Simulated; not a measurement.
# How long does CCSD(T) take for C2HAlSe?

C2HAlSe (SMILES [CH]1[C]2=[Se+][Al]12) has 5 atoms, and is taken here with a charge of +1 and with spin multiplicity 2. A run at the CCSD(T)/def2-SVP level (83 basis functions) finished in 54 s, on 1 thread of an AMD EPYC (Zen 3). Every run below took under five minutes.

Neighbour distances include: Al–Se 2.39 Å, C–Se 1.86 Å, Al–C 2.08 to 2.20 Å, C–C 1.27 Å. Single points, run with an electronic-structure code. Settings: unrestricted. Each one ran with 1 thread of an AMD EPYC (Zen 3).
- PBE0 (def2-TZVPD, 183 functions; also forces): 57 s; energy −2719.98851 hartree
- MP2 (def2-TZVPP, 166 functions; 16 frozen orbitals): 90 s; energy −2718.39188 hartree, correlation energy −0.59787 hartree
- CCSD(T) (def2-SVP, 83 functions; 16 frozen orbitals): 54 s; energy −2717.86737 hartree, correlation energy −0.54856 hartree

No ratio to PBE0/def2-TZVPD is drawn for MP2/def2-TZVPP or CCSD(T)/def2-SVP, since the runs differ in settings.

The CCSD(T)/def2-SVP run was launched with `dft run input.yaml --threads 1 --pin off --max-ram 2610MiB --events-out events.jsonl --progress --plain --runs-dir runs`.

Times are wall-clock times, each measured once on a shared host, where other jobs can slow it. The times of the program are those of a development build of December 2026. Unless noted, its times include a search for a lower state from other starts. Results belong to these settings; their convergence is not shown here.
